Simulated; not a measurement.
How long does RPA@PBE take for Ti2S5?

Ti2S5 has 7 atoms, and is taken here with a charge of −1 and with spin multiplicity 2. A run at the RPA@PBE/def2-SVPD level (203 basis functions) needed 21 s, on 4 threads of an Arm Neoverse V1, building on an earlier run.

Neighbour distances: Ti–Ti 2.92 Å, Ti–S 2.13 to 2.56 Å, S–S 2.15 Å. Single points, run with an electronic-structure code. Settings: unrestricted; started from an earlier run. Hardware for each run: 4 threads of an Arm Neoverse V1.

Method     Basis                       Energy (hartree)  Correlation energy (hartree)  Wall time  Notes
PBE-D4     def2-SVP (152 functions)    −3688.18011       –                             78 s
r²SCAN-D4  def2-TZVPD (326 functions)  −3690.18412       –                             72 s       no search from other starts
PBE0-D4    def2-TZVPD (326 functions)  −3689.25413       –                             3.5 min    no search from other starts
MP2        def2-SVPD (203 functions)   −3685.20039       −1.20752                      45 s       35 frozen orbitals; no search from other starts
RPA@PBE    def2-SVPD (203 functions)   −3685.88748       −2.11991                      21 s       35 frozen orbitals; no search from other starts

No ratio to PBE-D4/def2-SVP is drawn for the higher levels, since the runs differ in settings. ⟨S²⟩ of the unrestricted determinant reaches 1.59, against 0.75 for a pure spin state.

The RPA@PBE/def2-SVPD run was launched with:
    dft run in.yaml --threads 4 --pin off --events-out ev --progress --plain --max-ram 4787MiB

Each time is the wall time of a single run on a shared host, where other jobs can slow it. The times of the program are those of a development build of December 2026. Unless noted, its times include a search for a lower state from other starts. Results belong to these settings; their convergence is not shown here.
